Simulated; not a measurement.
# C2H2FGaS: results and run times by method

C2H2FGaS has 7 atoms, and is taken here as neutral and with spin multiplicity 1. A run at the CCSD(T)/def2-SVP level (102 basis functions) needed 25 s, on 1 thread of an Intel Xeon Platinum 8259CL (Cascade Lake). Every run below took under a minute.

Neighbour distances include: Ga–S 2.30 Å, Ga–F 1.75 Å, Ga–C 1.95 to 2.42 Å, C–S 1.81 Å. Single points, run with an electronic-structure code. Hardware for each run: 1 thread of an Intel Xeon Platinum 8259CL (Cascade Lake).

| Method | Basis | Energy (hartree) | Correlation energy (hartree) | HOMO–LUMO gap (eV) | Dipole (D) | Wall time | Notes |
| --- | --- | --- | --- | --- | --- | --- | --- |
| PBE0 | def2-TZVPD (232 functions) | −2499.83969 | – | 4.85 | 2.29 | 22 s | also forces |
| MP2 | def2-TZVPP (211 functions) | −2498.18202 | −0.95291 | – | – | 12 s | 17 frozen orbitals |
| CCSD(T) | def2-SVP (102 functions) | −2497.44792 | −0.82228 | – | – | 25 s | 17 frozen orbitals |

No ratio to PBE0/def2-TZVPD is drawn for MP2/def2-TZVPP or CCSD(T)/def2-SVP, since the runs differ in settings.

The CCSD(T)/def2-SVP run was launched with `dft run input.yaml --threads 1 --pin off --max-ram 2610MiB --events-out events.jsonl --progress --plain --runs-dir runs`.

Each time is the wall time of a single run on a host shared with other jobs, which makes it rough. The times of the program are those of a development build of December 2026. Unless noted, its times include a search for a lower state from other starts. The results hold for the settings shown, and need not be converged.
